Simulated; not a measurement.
# What r²SCAN and CCSD(T) cost for In2NH3

In2NH3 has 6 atoms, and is taken here as neutral and with spin multiplicity 1. A run at the CCSD(T)/def2-TZVP level (149 basis functions) finished in 3.6 min, on 1 thread of an AMD EPYC (Zen 3). Every run below took under five minutes.

Neighbour distances: In–N 2.39 Å, N–H 1.03 Å. No bond of normal length joins In2NH2 and H, which come within 2.17 Å. Single points, computed with an electronic-structure code. Settings: core potential. Hardware for each run: 1 thread of an AMD EPYC (Zen 3).

| Method | Basis | Energy (hartree) | Correlation energy (hartree) | HOMO–LUMO gap (eV) | Dipole (D) | Wall time | Notes |
| --- | --- | --- | --- | --- | --- | --- | --- |
| PBE0 | def2-TZVPD (176 functions) | −436.82357 | – | 3.84 | 1.48 | 34 s | also forces |
| CCSD(T) | def2-TZVP (149 functions) | −435.47112 | −0.80036 | – | – | 3.6 min | 9 frozen orbitals |

No cost ratio is given, since the runs differ in settings.

Another geometry was used too. Neighbour distances: In–N 2.41 Å, N–H 1.02 Å. No bond of normal length joins In2NH2 and H, which come within 2.41 Å. Single point, run with an electronic-structure code. Settings: def2-SVP (81 functions); no search from other starts; core potential. r²SCAN-D4 took 7.8 s on 1 thread of an AMD EPYC (Zen 3). Result: energy −436.90962 hartree, HOMO–LUMO gap 2.71 eV.

The CCSD(T)/def2-TZVP run was launched with `dft run input.yaml --threads 1 --pin off --max-ram 2610MiB --events-out events.jsonl --progress --plain --runs-dir runs`.

Times are wall-clock times, each measured once on a shared host, where other jobs can slow it. The program was a development build of December 2026, and later builds may differ in speed. Unless noted, its times include a search for a lower state from other starts. Results belong to these settings; their convergence is not shown here.
